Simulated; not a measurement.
# The cost of calculations on C3H8Al

C3H8Al (SMILES C=[CH][AlH2-][CH3]) has 12 atoms, and is taken here with a charge of −1 and with spin multiplicity 1. A run at the CCSD(T)/def2-SVPD level (148 basis functions) needed 20 s, on 4 threads of an Arm Neoverse N1. Every run below took under a minute.

Neighbour distances: Al–C 2.03 Å, C–C 1.35 Å, Al–H 1.65 Å, C–H 1.10 to 1.11 Å. Single points, computed with an electronic-structure code. Each one ran with 4 threads of an Arm Neoverse N1.
- PBE0 (def2-TZVPD, 226 functions; also forces): 6.0 s; energy −361.35280 hartree, HOMO–LUMO gap 6.05 eV
- MP2 (def2-TZVPPD, 295 functions; 8 frozen orbitals): 8.7 s; energy −360.84689 hartree, correlation energy −0.62453 hartree
- CCSD(T) (def2-SVPD, 148 functions; 8 frozen orbitals): 20 s; energy −360.62628 hartree, correlation energy −0.61431 hartree

No ratio to PBE0/def2-TZVPD is drawn for MP2/def2-TZVPPD or CCSD(T)/def2-SVPD, since the runs differ in settings.

Another geometry was used too. Neighbour distances: Al–C 2.04 to 2.05 Å, C–C 1.33 Å, Al–H 1.62 Å, C–H 1.08 to 1.10 Å. Single point, run with an electronic-structure code. Settings: def2-SVPD (148 functions); no search from other starts. r²SCAN-D4 took 2.5 s on 4 threads of an Arm Neoverse N1. Result: energy −361.30558 hartree.

The CCSD(T)/def2-SVPD run was launched with `dft run input.yaml --threads 4 --pin off --max-ram 7830MiB --events-out events.jsonl --progress --plain --runs-dir runs`.

Each time is the wall time of a single run on a shared host, where other jobs can slow it. The program was a development build of December 2026, and later builds may differ in speed. Unless noted, its times include a search for a lower state from other starts. The results hold for the settings shown, and need not be converged.
